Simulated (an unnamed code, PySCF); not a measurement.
# The cost of calculations on C5H10O

C5H10O (SMILES CCC1OC1C) has 16 atoms, and is taken here as neutral and with spin multiplicity 1.

Neighbour distances: C–O 1.40 Å, C–C 1.47 to 1.53 Å, C–H 1.09 Å. Single points, run with the unnamed code. Each run used 4 threads of an Arm Neoverse V2.
- r²SCAN-D4 (def2-SVP, 134 functions; no search from other starts): 1.2 s; energy −271.37783 hartree
- HF (STO-3G, 40 functions): 0.12 s; energy −266.67796 hartree

No cost ratio is given, since the runs differ in settings.

Another geometry was used too. Neighbour distances: C–O 1.41 to 1.42 Å, C–C 1.47 to 1.52 Å, C–H 1.10 Å. NMR calculation, run with PySCF 2.14.0 (with in-house routines). Settings: pcSseg-1 (152 functions); density fitting; PBE0. Result: mean C shielding 150.0 ppm, mean H shielding 29.93 ppm, HOMO–LUMO gap 9.13 eV.

The r²SCAN-D4/def2-SVP run was launched with `dft run input.yaml --threads 4 --pin off --max-ram 8700MiB --events-out events.jsonl --progress --plain --runs-dir runs`.

Times are wall-clock times, each measured once on a host shared with other jobs, which makes it rough. The times of the unnamed code are those of a development build of December 2026. Unless noted, its times include a search for a lower state from other starts. The results hold for the settings shown, and need not be converged.
